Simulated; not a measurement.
# V6CoNi at 3 levels of theory: results, times and hardware

The system is a crystal of composition V6CoNi. A run at the r²SCAN level (8 atoms, 8×8×8 k mesh) needed 1.8 min, on 2 threads of an Intel Xeon at 2.5 GHz (Skylake/Cascade Lake). Every run below took under five minutes.

Cell: 8 atoms, space group Pm-3, edges of 4.629 Å, angles of 90°, 12.40 Å³ per atom. Single points with forces and stress, run with an electronic-structure code. Settings: no spin polarisation.
- LDA (plane waves to 420 eV with PAW; 8×8×8 mesh; also Bader charges and fields on a grid): 68 s on 2 threads of an Intel Xeon at 2.5 GHz (Skylake/Cascade Lake); no gap, pressure −10.8 GPa, largest force 0.053 eV/Å
- PBE (plane waves to 420 eV with PAW; 4×4×4 mesh): 5.4 s on 1 thread of an Arm Neoverse V1; no gap, pressure 3.7 GPa, largest force 0.067 eV/Å
- r²SCAN (plane waves to 500 eV with PAW; 8×8×8 mesh; also Bader charges and fields on a grid): 1.8 min on 2 threads of an Intel Xeon at 2.5 GHz (Skylake/Cascade Lake); no gap, pressure −0.7 GPa, largest force 0.024 eV/Å

No ratio to PBE is drawn for r²SCAN, since the runs differ in hardware and settings.

The r²SCAN run was launched with `dft run input.yaml --threads 2 --pin off --max-ram 4096MiB --backend cpu --events-out ev --progress --plain --runs-dir out`.

Times are wall-clock times, each measured once on a host shared with other jobs, which makes it rough. The times of the program are those of a development build of December 2026. Results belong to these settings; their convergence is not shown here.
